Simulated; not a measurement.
# What HF and r²SCAN cost for C4H5Li

C4H5Li has 10 atoms, and is taken here as neutral and with spin multiplicity 1. A run at the r²SCAN-D4/def2-SVP level (90 basis functions) took 1.6 s, on 2 threads of an Arm Neoverse V1. Every run below took under ten seconds.

Neighbour distances: C–C 1.27 to 1.31 Å, Li–C 1.91 Å, C–H 1.08 to 1.09 Å. No bond of normal length joins C4H3Li, H and H, which come within 0.81 Å. Single points, run with an electronic-structure code. Each one ran with 2 threads of an Arm Neoverse V1.
- r²SCAN-D4 (def2-SVP, 90 functions; no search from other starts): 1.6 s; energy −162.58121 hartree
- HF (STO-3G, 30 functions): 0.12 s; energy −159.61460 hartree

No ratio is drawn from the two times, since the runs differ in settings.

The r²SCAN-D4/def2-SVP run was launched with `dft run input.yaml --threads 2 --pin off --max-ram 4350MiB --events-out events.jsonl --progress --plain --runs-dir runs`.

Each time is the wall time of a single run on a shared host, where other jobs can slow it. The times of the program are those of a development build of December 2026. Unless noted, its times include a search for a lower state from other starts. The results hold for the settings shown, and need not be converged.
